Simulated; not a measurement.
# SiNH2F2 at 13 levels of theory: results, times and hardware

SiNH2F2 (SMILES N[Si](F)F) has 6 atoms, and is taken here as neutral and with spin multiplicity 2. A run at the CCSD(T)/def2-QZVPP level (301 basis functions) finished in 14 s, on one NVIDIA H100 GPU and 2 threads of an AMD EPYC 7R13 (Zen 3).

Neighbour distances: Si–F 1.59 Å, Si–N 1.70 Å, N–H 1.01 Å. Single points, computed with an electronic-structure code. Settings: unrestricted.

| Method | Basis | Energy (hartree) | Correlation energy (hartree) | Dipole (D) | Wall time | Hardware | Notes |
| --- | --- | --- | --- | --- | --- | --- | --- |
| LDA | def2-TZVPP (163 functions) | −542.50228 | – | – | 1.3 s | 2 threads, AMD EPYC 7R13 (Zen 3) |  |
| BLYP-D4 | def2-TZVPP (163 functions) | −545.35616 | – | – | 2.7 s | 2 threads, AMD EPYC 7R13 (Zen 3) |  |
| B97M-V | def2-TZVPP (163 functions) | −545.21886 | – | – | 8.5 s | 2 threads, AMD EPYC 7R13 (Zen 3) |  |
| r²SCAN-D4 | def2-TZVPP (163 functions) | −545.24653 | – | 2.79 | 4.9 s | 2 threads, AMD EPYC 7R13 (Zen 3) | also forces |
| HSE06-D4 | def2-TZVPP (163 functions) | −544.98808 | – | – | 3.6 s | 2 threads, AMD EPYC 7R13 (Zen 3) |  |
| PBE0-D4 | def2-TZVPP (163 functions) | −545.00541 | – | – | 3.7 s | 2 threads, AMD EPYC 7R13 (Zen 3) |  |
| r²SCAN0-D4 | def2-TZVPP (163 functions) | −545.20828 | – | – | 5.5 s | 2 threads, AMD EPYC 7R13 (Zen 3) |  |
| PBE-QIDH | def2-TZVPP (163 functions) | −544.88944 | – | – | 3.7 s | 2 threads, AMD EPYC 7R13 (Zen 3) | 8 frozen orbitals |
| RPA@PBE | def2-TZVPP (163 functions) | −544.87621 | −1.24348 | – | 4.2 s | 2 threads, AMD EPYC 7R13 (Zen 3) | 8 frozen orbitals |
| CCSD(T) | def2-TZVPP (163 functions) | −544.53028 | −0.84328 | – | 2.3 s | 1 × NVIDIA H100 + 2 threads, AMD EPYC 7R13 (Zen 3) | 8 frozen orbitals |
| CCSD(T) | def2-QZVPP (301 functions) | −544.62393 | −0.91421 | – | 14 s | 1 × NVIDIA H100 + 2 threads, AMD EPYC 7R13 (Zen 3) | 8 frozen orbitals |

No ratio to LDA/def2-TZVPP is drawn for the higher levels, because of different hardware or settings or searches for a lower state.

Another geometry was used too. Neighbour distances: Si–F 1.63 Å, Si–N 1.73 Å, N–H 1.02 Å. Single points, run with an electronic-structure code. Settings: def2-SVP (70 functions); unrestricted. Hardware for each run: 1 thread of an Arm Neoverse V1.

| Method | Energy (hartree) | Correlation energy (hartree) | Wall time | Notes |
| --- | --- | --- | --- | --- |
| PBE | −544.53348 | – | 2.3 s |  |
| HF | −543.23654 | – | 0.81 s |  |
| MP2 | −543.85274 | −0.61620 | 0.93 s | 8 frozen orbitals |

No ratio to PBE is drawn for MP2, because of searches for a lower state.

The CCSD(T)/def2-QZVPP run was launched with `dft run in.yaml --threads 2 --pin off --events-out ev --progress --plain --max-ram 22528MiB --backend cuda --devices 0, --max-vram 18GiB`.

Times are wall-clock times, each measured once on a shared host, where other jobs can slow it. Other jobs may have used the GPU too. The program was a development build of December 2026, and later builds may differ in speed. Unless noted, its times include a search for a lower state from other starts. Results belong to these settings; their convergence is not shown here.
